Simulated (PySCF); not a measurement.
# C6H11FO at 2 levels of theory: results, times and hardware

C6H11FO (SMILES FCC1CCCCO1) has 19 atoms, and is taken here as neutral and with spin multiplicity 1. A TDDFT calculation at the PBE0/def2-SVPD level (254 basis functions) finished in 40 s in PySCF, on 1 thread of an AMD EPYC 7B13 (Zen 3). Every run below took under five minutes.

Neighbour distances: C–F 1.37 Å, C–O 1.41 Å, C–C 1.53 Å, C–H 1.09 to 1.10 Å. TDDFT calculation with polarisability, run with PySCF 2.14.0 (with in-house routines). Settings: def2-SVPD (254 functions); density fitting. PBE0 (6 singlets and 2 triplets) took 40 s on 1 thread of an AMD EPYC 7B13 (Zen 3). Result: lowest singlet excitation 7.16 eV, HOMO–LUMO gap 8.26 eV.

Another geometry was used too. Neighbour distances: C–F 1.37 Å, C–O 1.41 Å, C–C 1.51 to 1.53 Å, C–H 1.10 to 1.11 Å. TDDFT calculation with polarisability, run with PySCF 2.14.0 (with in-house routines). Settings: def2-SVPD (254 functions); density fitting; continuum solvent, methanol. ωB97X-D (6 singlets) took 2.0 min on 1 thread of an Intel Xeon at 2.5 GHz. Result: lowest singlet excitation 7.71 eV, HOMO–LUMO gap 11.92 eV.

Each time is the wall time of a single run on a host shared with other jobs, which makes it rough. Results belong to these settings; their convergence is not shown here.
